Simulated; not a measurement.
# The cost of calculations on C6H6BF

C6H6BF (SMILES C=CC1=C(F)BC=C1) has 14 atoms, and is taken here as neutral and with spin multiplicity 1. A run at the r²SCAN-D4/def2-SVP level (142 basis functions) finished in 7.2 s, on 2 threads of an AMD EPYC (Zen 3). Every run below took under ten seconds.

Neighbour distances include: C–F 1.35 Å, C–C 1.33 to 1.50 Å, B–C 1.56 to 1.57 Å, C–H 1.08 Å. Single points, run with an electronic-structure code. Each one ran with 2 threads of an AMD EPYC (Zen 3).

| Method | Basis | Energy (hartree) | HOMO–LUMO gap (eV) | Wall time | Notes |
| --- | --- | --- | --- | --- | --- |
| r²SCAN-D4 | def2-SVP (142 functions) | −356.38761 | 1.49 | 7.2 s | no search from other starts |
| HF | STO-3G (46 functions) | −350.22208 | – | 0.95 s |  |

No cost ratio is given, since the runs differ in settings.

The r²SCAN-D4/def2-SVP run was launched with `dft run input.yaml --threads 2 --pin off --max-ram 5220MiB --events-out events.jsonl --progress --plain --runs-dir runs`.

Each time is the wall time of a single run on a shared host, where other jobs can slow it. The program was a development build of December 2026, and later builds may differ in speed. Unless noted, its times include a search for a lower state from other starts. The results hold for the settings shown, and need not be converged.
